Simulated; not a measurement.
# TcO3Br at 9 levels of theory: results, times and hardware

TcO3Br has 5 atoms, and is taken here as neutral and with spin multiplicity 1. A run at the CCSD(T)/def2-TZVP level (181 basis functions) needed 4.8 min, on 2 threads of an Arm Neoverse V1, building on an earlier run. Every run below took under five minutes.

Neighbour distances: Tc–Br 2.38 Å, Tc–O 1.68 Å. Single points, run with an electronic-structure code. Settings: def2-TZVP (181 functions); no search from other starts; core potential; started from an earlier run. Hardware for each run: 2 threads of an Arm Neoverse V1.

| Method | Energy (hartree) | Correlation energy (hartree) | HOMO–LUMO gap (eV) | Dipole (D) | Wall time | Notes |
| --- | --- | --- | --- | --- | --- | --- |
| BLYP-D4 | −2880.90496 | – | 3.50 | – | 3.9 s |  |
| PBE-D4 | −2880.33059 | – | 3.56 | 1.54 | 4.3 s | also forces |
| B97M-V | −2880.33599 | – | 3.90 | – | 16 s |  |
| r²SCAN-D4 | −2880.80694 | – | 3.83 | – | 8.0 s |  |
| HSE06-D4 | −2880.29123 | – | 4.68 | – | 6.0 s |  |
| PBE0-D4 | −2880.29558 | – | 5.45 | – | 6.0 s |  |
| ωB97M-V | −2880.52354 | – | 9.65 | – | 19 s |  |
| RPA@PBE | −2879.24727 | −2.24007 | – | – | 8.5 s | 12 frozen orbitals |
| CCSD(T) | −2878.74064 | −1.64067 | – | – | 4.8 min | 12 frozen orbitals |

No ratio to PBE-D4 is drawn for the higher levels, since the runs differ in settings.

The CCSD(T) run was launched with `dft run in.yaml --threads 2 --pin off --events-out ev --progress --plain --max-ram 4352MiB`.

Times are wall-clock times, each measured once on a host shared with other jobs, which makes it rough. The program was a development build of December 2026, and later builds may differ in speed. The results hold for the settings shown, and need not be converged.
